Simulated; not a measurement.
What PBE and HSE06 cost for LaSi7O16

The system is a supercell of composition LaSi7O16 with a charge of −1 per cell. A run at the HSE06 level (24 atoms, 1×1×1 shifted k mesh) finished in 7.2 s, on 8 threads of an Intel Xeon Platinum 8488C (Sapphire Rapids), building on an earlier run.

Cell: 24 atoms, edges of 8.726, 8.726 and 7.186 Å, angles of 65.7°, 65.7° and 48.6°, 15.27 Å³ per atom. Single points with forces, computed with an electronic-structure code. Settings: a 1×1×1 shifted k mesh; no spin polarisation. Hardware for each run: 8 threads of an Intel Xeon Platinum 8488C (Sapphire Rapids).

Method  Basis                         Gap (eV)  Largest force (eV/Å)  Wall time  Notes
PBE     PAW (an earlier set), 550 eV  5.33      0.021                 1.9 s
r²SCAN  PAW (an earlier set), 500 eV  5.89      0.573                 2.6 s
HSE06   PAW (an earlier set), 420 eV  7.09      0.658                 7.2 s      started from an earlier run; also populations and analysis of states

No ratio to PBE is drawn for r²SCAN or HSE06, since the runs differ in settings.

The HSE06 run was launched with:
    dft run input.yaml --threads 8 --pin off --max-ram 18841MiB --backend cpu --events-out ev --progress --plain --runs-dir out

Times are wall-clock times, each measured once on a host shared with other jobs, which makes it rough. The times of the program are those of a development build of December 2026. Gaps lie between the cell's highest filled and lowest empty level on the k mesh. The 1×1×1 mesh is coarse, and a denser one would cost more. The results hold for the settings shown, and need not be converged.
